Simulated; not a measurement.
Timings for Ti12C8O4: PBE and r²SCAN

The system is a sheet of composition Ti12C8O4. A run at the r²SCAN level (24 atoms, 7×7×1 k mesh) took 45 s, on 8 threads of an Intel Xeon 6975P-C (Granite Rapids). Every run below took under a minute.

Cell: 24 atoms, edges of 6.101, 6.101 and 37.040 Å, angles of 90°, 90° and 120°. Single points, computed with an electronic-structure code. Settings: a 7×7×1 k mesh; no spin polarisation. Hardware for each run: 8 threads of an Intel Xeon 6975P-C (Granite Rapids).

Method  Basis        Gap (eV)  Wall time
PBE     PAW, 420 eV  none      22 s
r²SCAN  PAW, 500 eV  none      45 s

No cost ratio is given, since the runs differ in settings.

The r²SCAN run was launched with:
    dft run input.yaml --threads 8 --pin off --max-ram 24576MiB --backend cpu --events-out ev --progress --plain --runs-dir out

Each time is the wall time of a single run on a shared host, where other jobs can slow it. The program was a development build of December 2026, and later builds may differ in speed. The results hold for the settings shown, and need not be converged.
